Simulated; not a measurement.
# How long does CCSD(T) take for C8H21GeN?

C8H21GeN (SMILES CC(C)(C)[N]([GeH3])C(C)(C)C) has 31 atoms, and is taken here as neutral and with spin multiplicity 1. A run at the CCSD(T)/def2-TZVPP level (621 basis functions) needed 90 s, on one NVIDIA H100 GPU and 11 threads of an AMD EPYC 7R13 (Zen 3). Every run below took under five minutes.

Neighbour distances include: Ge–N 1.86 Å, C–N 1.48 to 1.49 Å, C–C 1.53 to 1.54 Å, Ge–H 1.53 to 1.55 Å. Single points, computed with an electronic-structure code. Each run used one NVIDIA H100 GPU and 11 threads of an AMD EPYC 7R13 (Zen 3).

| Method | Basis | Energy (hartree) | Correlation energy (hartree) | HOMO–LUMO gap (eV) | Dipole (D) | Wall time | Notes |
| --- | --- | --- | --- | --- | --- | --- | --- |
| LDA | def2-TZVPP (621 functions) | −2442.74616 | – | 4.58 | – | 2.4 s |  |
| revPBE-D4 | def2-TZVPP (621 functions) | −2449.16992 | – | 4.76 | – | 2.6 s |  |
| B97M-V | def2-TZVPP (621 functions) | −2448.99446 | – | 5.22 | – | 3.2 s |  |
| r²SCAN-D4 | def2-TZVPP (621 functions) | −2449.13736 | – | 5.35 | 0.90 | 3.2 s | also forces |
| CAM-B3LYP-D4 | def2-TZVPP (621 functions) | −2449.30011 | – | 9.00 | – | 3.7 s |  |
| HSE06-D4 | def2-TZVPP (621 functions) | −2448.64788 | – | 6.06 | – | 3.1 s |  |
| PBE0-D4 | def2-TZVPP (621 functions) | −2448.67347 | – | 6.82 | – | 2.3 s |  |
| PBE-QIDH | def2-TZVPP (621 functions) | −2448.28341 | – | – | – | 4.4 s | 18 frozen orbitals |
| MP2 | def2-QZVPP (1232 functions) | −2447.42457 | −2.28223 | – | – | 10 s | 18 frozen orbitals |
| RPA@PBE | def2-TZVPP (621 functions) | −2448.13654 | −3.17430 | – | – | 4.5 s | 18 frozen orbitals |
| CCSD(T) | def2-TZVPP (621 functions) | −2447.17714 | −2.09401 | – | – | 90 s | 18 frozen orbitals |

No ratio to LDA/def2-TZVPP is drawn for the higher levels, because of different settings or a GPU on a shared host.

The CCSD(T)/def2-TZVPP run was launched with `dft run in.yaml --threads 11 --pin off --events-out ev --progress --plain --max-ram 166912MiB --backend cuda --devices 0, --max-vram 75GiB`.

Each time is the wall time of a single run on a host shared with other jobs, which makes it rough. The program was a development build of December 2026, and later builds may differ in speed. Unless noted, its times include a search for a lower state from other starts. Results belong to these settings; their convergence is not shown here.
